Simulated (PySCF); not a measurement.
# What BP86 and B3LYP cost for CH3NNaSi

CH3NNaSi has 7 atoms, and is taken here with a charge of +1 and with spin multiplicity 1. A run at the B3LYP/aug-cc-pVDZ level (127 basis functions) needed 3.5 s in PySCF, on 1 thread of an Arm Neoverse V1. Every run below took under ten seconds.

Neighbour distances: Si–C 1.90 Å, Na–N 2.27 Å, C–N 1.16 Å, Si–H 1.48 Å. Single points, computed with PySCF 2.14.0 (with in-house routines). Settings: density fitting. Hardware for each run: 1 thread of an Arm Neoverse V1.

| Method | Basis | Energy (hartree) | HOMO–LUMO gap (eV) | Wall time |
| --- | --- | --- | --- | --- |
| BP86-D3(BJ) | aug-cc-pVDZ (127 functions) | −546.30798 | 6.77 | 6.4 s |
| B3LYP | aug-cc-pVDZ (127 functions) | −546.30706 | 8.02 | 3.5 s |
| ωB97X-D3(BJ) | def2-TZVP (149 functions) | −546.38307 | 12.43 | 3.7 s |

At the same numerical settings on the same kind of machine, B3LYP/aug-cc-pVDZ took about 0.55 times as long as BP86-D3(BJ)/aug-cc-pVDZ. A ratio under one can come from fewer iterations or a quieter host. No ratio to BP86-D3(BJ)/aug-cc-pVDZ is drawn for ωB97X-D3(BJ)/def2-TZVP, since the runs differ in settings.

Times are wall-clock times, each measured once on a host shared with other jobs, which makes it rough. The results hold for the settings shown, and need not be converged.
